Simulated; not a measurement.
# The cost of calculations on C3H8BZn

C3H8BZn has 13 atoms, and is taken here with a charge of +1 and with spin multiplicity 1. A run at the r²SCAN-D4/def2-SVP level (127 basis functions) took 3.3 s, on 2 threads of an Arm Neoverse V1. Every run below took under ten seconds.

Neighbour distances include: Zn–C 2.45 Å, Zn–B 2.04 Å, C–C 1.50 to 1.54 Å, C–H 1.08 to 1.09 Å. Single points, run with an electronic-structure code. Hardware for each run: 2 threads of an Arm Neoverse V1.

| Method | Basis | Energy (hartree) | Wall time | Notes |
| --- | --- | --- | --- | --- |
| r²SCAN-D4 | def2-SVP (127 functions) | −1922.56984 | 3.3 s | no search from other starts |
| HF | STO-3G (46 functions) | −1898.21288 | 1.2 s |  |

No cost ratio is given, since the runs differ in settings.

The r²SCAN-D4/def2-SVP run was launched with `dft run input.yaml --threads 2 --pin off --max-ram 4350MiB --events-out events.jsonl --progress --plain --runs-dir runs`.

Each time is the wall time of a single run on a shared host, where other jobs can slow it. The program was a development build of December 2026, and later builds may differ in speed. Unless noted, its times include a search for a lower state from other starts. Results belong to these settings; their convergence is not shown here.
